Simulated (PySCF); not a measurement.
# How long does CCSD(T) take for CH4N?

CH4N (SMILES C#[NH+].[H][H]) has 6 atoms, and is taken here with a charge of +1 and with spin multiplicity 1. A run at the CCSD(T)/ma-def2-TZVP level (94 basis functions) took 14 s in PySCF, on 1 thread of an Arm Neoverse V1. Every run below took under a minute.

Neighbour distances: C–N 1.14 Å, N–H 1.02 Å, C–H 1.10 Å, H–H 0.76 Å. No bond of normal length joins CH2N and H2, which come within 2.76 Å. Single points, computed with PySCF 2.14.0 (with in-house routines). Settings: ma-def2-TZVP (94 functions).
- BP86-D3(BJ) (density fitting): 1.3 s on 1 thread of an Intel Xeon 6975P-C (Granite Rapids); energy −94.92193 hartree, HOMO–LUMO gap 5.50 eV
- HF (density fitting): 0.26 s on 1 thread of an Arm Neoverse V1; energy −94.32973 hartree, HOMO–LUMO gap 16.66 eV
- PBE0-D3(BJ) (density fitting): 0.68 s on 1 thread of an Intel Xeon 6975P-C (Granite Rapids); energy −94.79870 hartree, HOMO–LUMO gap 8.28 eV
- MP2 (2 frozen orbitals): 1.1 s on 1 thread of an Arm Neoverse V1; energy −94.69085 hartree, correlation energy −0.36108 hartree
- CCSD(T) (2 frozen orbitals): 14 s on 1 thread of an Arm Neoverse V1; energy −94.72416 hartree, correlation energy −0.39439 hartree

No ratio to BP86-D3(BJ) is drawn for PBE0-D3(BJ), MP2 or CCSD(T), because of different hardware or settings or a very short run. MP2 gives 92 % of the correlation energy of CCSD(T).

Each time is the wall time of a single run on a shared host, where other jobs can slow it. The results hold for the settings shown, and need not be converged.
